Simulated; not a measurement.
# Timings for GeSi2NH9: LDA, CCSD(T) and more

GeSi2NH9 (SMILES [NH2][GeH]([SiH3])[SiH3]) has 13 atoms, and is taken here as neutral and with spin multiplicity 1. A run at the CCSD(T)/def2-TZVPP level (289 basis functions) needed 5.0 min, on 4 threads of an Arm Neoverse V1.

Neighbour distances include: Ge–Si 2.38 to 2.40 Å, Ge–N 1.86 Å, Ge–H 1.54 Å, Si–H 1.49 Å. Single points, run with an electronic-structure code. Each one ran with 4 threads of an Arm Neoverse V1.

| Method | Basis | Energy (hartree) | Correlation energy (hartree) | HOMO–LUMO gap (eV) | Dipole (D) | Wall time | Notes |
| --- | --- | --- | --- | --- | --- | --- | --- |
| LDA | def2-TZVPP (289 functions) | −2710.19608 | – | 4.44 | – | 1.8 s |  |
| revPBE-D4 | def2-TZVPP (289 functions) | −2715.93126 | – | 4.56 | – | 2.8 s |  |
| B97M-V | def2-TZVPP (289 functions) | −2715.65910 | – | 5.01 | – | 13 s |  |
| r²SCAN-D4 | def2-TZVPP (289 functions) | −2716.10959 | – | 5.03 | 0.88 | 6.5 s | also forces |
| CAM-B3LYP-D4 | def2-TZVPP (289 functions) | −2716.31563 | – | 8.80 | – | 6.0 s |  |
| HSE06-D4 | def2-TZVPP (289 functions) | −2715.61951 | – | 5.78 | – | 5.0 s |  |
| PBE0-D4 | def2-TZVPP (289 functions) | −2715.63660 | – | 6.54 | – | 4.8 s |  |
| B2PLYP | def2-TZVPP (289 functions) | −2715.53928 | – | – | – | 8.0 s | 20 frozen orbitals |
| MP2 | def2-QZVPP (556 functions) | −2714.07410 | −1.03523 | – | – | 34 s | 20 frozen orbitals |
| RPA@PBE | def2-TZVPP (289 functions) | −2714.19862 | −1.29606 | – | – | 7.0 s | 20 frozen orbitals |
| CCSD(T) | def2-TZVPP (289 functions) | −2713.80165 | −0.82533 | – | – | 5.0 min | 20 frozen orbitals |

On like hardware and at like settings, B2PLYP/def2-TZVPP took about 4.6 times as long as LDA/def2-TZVPP, RPA@PBE/def2-TZVPP about 4.0 times and CCSD(T)/def2-TZVPP about 170 times. No ratio to LDA/def2-TZVPP is drawn for r²SCAN-D4/def2-TZVPP or MP2/def2-QZVPP, since the runs differ in settings.

The CCSD(T)/def2-TZVPP run was launched with `dft run in.yaml --threads 4 --pin off --events-out ev --progress --plain --max-ram 10444MiB`.

Each time is the wall time of a single run on a host shared with other jobs, which makes it rough. The program was a development build of December 2026, and later builds may differ in speed. Unless noted, its times include a search for a lower state from other starts. The results hold for the settings shown, and need not be converged.
